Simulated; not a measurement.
# The cost of calculations on C3H3FS

C3H3FS (SMILES FCC=C=S) has 8 atoms, and is taken here as neutral and with spin multiplicity 1. A run at the CCSD(T)/def2-TZVPP level (208 basis functions) finished in 67 s, on 2 threads of an Intel Xeon Platinum 8488C (Sapphire Rapids). Every run below took under five minutes.

Neighbour distances: C–S 1.55 Å, C–F 1.39 Å, C–C 1.31 to 1.49 Å, C–H 1.09 Å. Single points, run with an electronic-structure code. Hardware for each run: 2 threads of an Intel Xeon Platinum 8488C (Sapphire Rapids).

| Method | Basis | Energy (hartree) | Correlation energy (hartree) | HOMO–LUMO gap (eV) | Dipole (D) | Wall time | Notes |
| --- | --- | --- | --- | --- | --- | --- | --- |
| BLYP-D4 | def2-TZVPP (208 functions) | −614.16955 | – | 2.42 | – | 1.6 s |  |
| revPBE-D4 | def2-TZVPP (208 functions) | −614.09074 | – | 2.45 | – | 1.6 s |  |
| B97M-V | def2-TZVPP (208 functions) | −614.07241 | – | 2.89 | – | 6.0 s |  |
| r²SCAN-D4 | def2-TZVPP (208 functions) | −614.06943 | – | 2.76 | 1.48 | 3.4 s | also forces |
| HSE06-D4 | def2-TZVPP (208 functions) | −613.81419 | – | 3.64 | – | 2.6 s |  |
| PBE0-D4 | def2-TZVPP (208 functions) | −613.83206 | – | 4.41 | – | 2.4 s |  |
| r²SCANh-D4 | def2-TZVPP (208 functions) | −614.05417 | – | 3.50 | – | 3.4 s |  |
| PBE-QIDH | def2-TZVPP (208 functions) | −613.70521 | – | – | – | 5.0 s | 9 frozen orbitals |
| MP2 | def2-QZVPP (388 functions) | −613.34064 | −0.96094 | – | – | 18 s | 9 frozen orbitals |
| RPA@PBE | def2-TZVPP (208 functions) | −613.71821 | −1.41763 | – | – | 4.8 s | 9 frozen orbitals |
| CCSD(T) | def2-TZVPP (208 functions) | −613.32234 | −0.96287 | – | – | 67 s | 9 frozen orbitals |

With matching settings and hardware, PBE-QIDH/def2-TZVPP took about 3.0 times as long as BLYP-D4/def2-TZVPP, RPA@PBE/def2-TZVPP about 2.9 times and CCSD(T)/def2-TZVPP about 41 times. No ratio to BLYP-D4/def2-TZVPP is drawn for r²SCAN-D4/def2-TZVPP or MP2/def2-QZVPP, since the runs differ in settings.

The CCSD(T)/def2-TZVPP run was launched with `dft run in.yaml --threads 2 --pin off --events-out ev --progress --plain --max-ram 4352MiB`.

Times are wall-clock times, each measured once on a shared host, where other jobs can slow it. The program was a development build of December 2026, and later builds may differ in speed. Unless noted, its times include a search for a lower state from other starts. Results belong to these settings; their convergence is not shown here.
